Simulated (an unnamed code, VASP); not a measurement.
# Sn16Se15 at 3 levels of theory: results, times and hardware

The system is a supercell of composition Sn16Se15 with a charge of +2 per cell. A run at the r²SCANh level (31 atoms, 1×1×1 k mesh) took 13 min in VASP, on one NVIDIA H100 GPU and 1 MPI rank on an AMD EPYC 7R13 (Zen 3).

Cell: 31 atoms, edges of 11.812, 8.416 and 9.117 Å, angles of 90°, 29.24 Å³ per atom. Single points with forces and stress, run with VASP 6.6.1. Settings: a 1×1×1 k mesh; no spin polarisation.
- PBE (plane waves to 400 eV with PAW (Se, Sn_d)): 3.3 min with 1 MPI rank on an Intel Xeon; largest force 0.020 eV/Å
- r²SCANh (plane waves to 440 eV with PAW (Se, Sn_d); PRECFOCK = Fast): 13 min on one NVIDIA H100 GPU and 1 MPI rank on an AMD EPYC 7R13 (Zen 3); largest force 0.348 eV/Å

No ratio is drawn from the two times, since the runs differ in hardware and settings. The time of r²SCANh includes a first step with PBE, which took 79 s.

Cell: 31 atoms, edges of 11.812, 8.416 and 9.117 Å, angles of 90°, 29.24 Å³ per atom. Its atoms' positions may differ from those above. Single points with forces, computed with the unnamed code. Settings: a 1×1×1 shifted k mesh; no spin polarisation. Each one ran with 8 threads of an Arm Neoverse V2.
- PBE (plane waves to 550 eV with PAW (an earlier set)): gap 1.24 eV, largest force 0.026 eV/Å
- r²SCAN (plane waves to 500 eV with PAW (an earlier set)): gap 1.41 eV, largest force 0.270 eV/Å

Each step of the r²SCANh run was launched with `mpirun -np 1 vasp_gam > vasp.out`.

Times are wall-clock times, each measured once on a host shared with other jobs, which makes it rough. Other jobs may have used the GPU too. The unnamed code was a development build of December 2026. Gaps lie between the cell's highest filled and lowest empty level on the k mesh. The 1×1×1 mesh is coarse, and a denser one would cost more. The results hold for the settings shown, and need not be converged.
